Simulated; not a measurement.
MoSi at 9 levels of theory: results, times and hardware

MoSi has 2 atoms, and is taken here with a charge of +1 and with spin multiplicity 2. A run at the RPA@PBE/def2-SVP level (49 basis functions) finished in 68 s, on 1 thread of an Arm Neoverse V2.

Neighbour distances: Mo–Si 2.21 Å. Single points, run with an electronic-structure code. Settings: def2-SVP (49 functions); unrestricted; core potential. Each run used 1 thread of an Arm Neoverse V2.

Method   Energy (hartree)  Correlation energy (hartree)  Wall time  Notes
LDA      −355.85518        –                             10 s
PBE      −357.03585        –                             44 s
r²SCAN   −357.15828        –                             1.8 min
HF       −356.02307        –                             4.2 s
B3LYP    −357.19555        –                             33 s
PBE0     −357.02033        –                             28 s
ωB97M-V  −357.03995        –                             2.2 min
B2PLYP   −356.83951        –                             75 s       9 frozen orbitals
RPA@PBE  −356.29891        −0.35614                      68 s       9 frozen orbitals

No ratio to PBE is drawn for the higher levels, because of searches for a lower state. ⟨S²⟩ of the unrestricted determinant reaches 3.16, against 0.75 for a pure spin state.

The RPA@PBE run was launched with:
    dft run in.yaml --threads 1 --pin off --events-out ev --progress --plain --max-ram 2393MiB

Each time is the wall time of a single run on a host shared with other jobs, which makes it rough. The times of the program are those of a development build of December 2026. Unless noted, its times include a search for a lower state from other starts. Results belong to these settings; their convergence is not shown here.
